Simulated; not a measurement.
How long does CCSD(T) take for CH5Sn2?

CH5Sn2 has 8 atoms, and is taken here with a charge of +1 and with spin multiplicity 1. A run at the CCSD(T)/def2-TZVP level (161 basis functions) took 21 s, on 2 threads of an Intel Xeon 6975P-C (Granite Rapids). Every run below took under a minute.

Neighbour distances: Sn–C 2.43 to 2.68 Å, Sn–H 1.82 to 1.85 Å, C–H 1.10 Å. Single points, computed with an electronic-structure code. Each one ran with 2 threads of an Intel Xeon 6975P-C (Granite Rapids).

Method     Basis                    Energy (hartree)  HOMO–LUMO gap (eV)  Wall time  Notes
r²SCAN-D4  def2-SVP (91 functions)  −469.49819        1.94                0.91 s     no search from other starts; core potential
HF         STO-3G (64 functions)    −11966.64166      –                   0.58 s

No ratio is drawn from the two times, since the runs differ in settings.

Another geometry was used too. Neighbour distances: Sn–C 2.45 Å, Sn–H 1.78 Å, C–H 1.09 to 1.10 Å. Single point, computed with an electronic-structure code. Settings: def2-TZVP (161 functions); core potential. CCSD(T) (9 frozen orbitals) took 21 s on 2 threads of an Intel Xeon 6975P-C (Granite Rapids). Result: energy −468.03582 hartree, correlation energy −0.81783 hartree.

The CCSD(T)/def2-TZVP run was launched with:
    dft run input.yaml --threads 2 --pin off --max-ram 4350MiB --events-out events.jsonl --progress --plain --runs-dir runs

Times are wall-clock times, each measured once on a host shared with other jobs, which makes it rough. The program was a development build of December 2026, and later builds may differ in speed. Unless noted, its times include a search for a lower state from other starts. The results hold for the settings shown, and need not be converged.
